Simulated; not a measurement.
# What PBE and HSE06 cost for In

The system is a periodic cell of composition In. A run at the HSE06 level (1 atom, 1×1×1 k mesh) finished in 31 s, on 4 threads of an Intel Xeon Platinum 8259CL (Cascade Lake).

Cell: 1 atom, edges of 14.000, 14.400 and 14.800 Å, angles of 90°. Single points, run with an electronic-structure code. Settings: plane waves to 420 eV with PAW (another set); a 1×1×1 k mesh; spin-polarised; symmetry off. Each run used 4 threads of an Intel Xeon Platinum 8259CL (Cascade Lake).

| Method | Gap (eV) | Net moment (μB) | Wall time |
| --- | --- | --- | --- |
| PBE | 0.20 | 1.00 | 1.8 min |
| HSE06 | 0.95 | 1.00 | 31 s |
| PBE0 | 1.68 | 1.00 | 30 s |

No ratio to PBE is drawn for HSE06 or PBE0, because of searches for a lower state. From PBE to HSE06 the gap goes from 0.20 to 0.95 eV.

The HSE06 run was launched with `dft run input.yaml --threads 4 --pin off --max-ram 10240MiB --backend cpu --events-out ev --progress --plain --runs-dir out`.

Times are wall-clock times, each measured once on a shared host, where other jobs can slow it. The program was a development build of December 2026, and later builds may differ in speed. With spin, its times can include a search for a lower state. Gaps lie between the cell's highest filled and lowest empty level on the k mesh. Results belong to these settings; their convergence is not shown here.
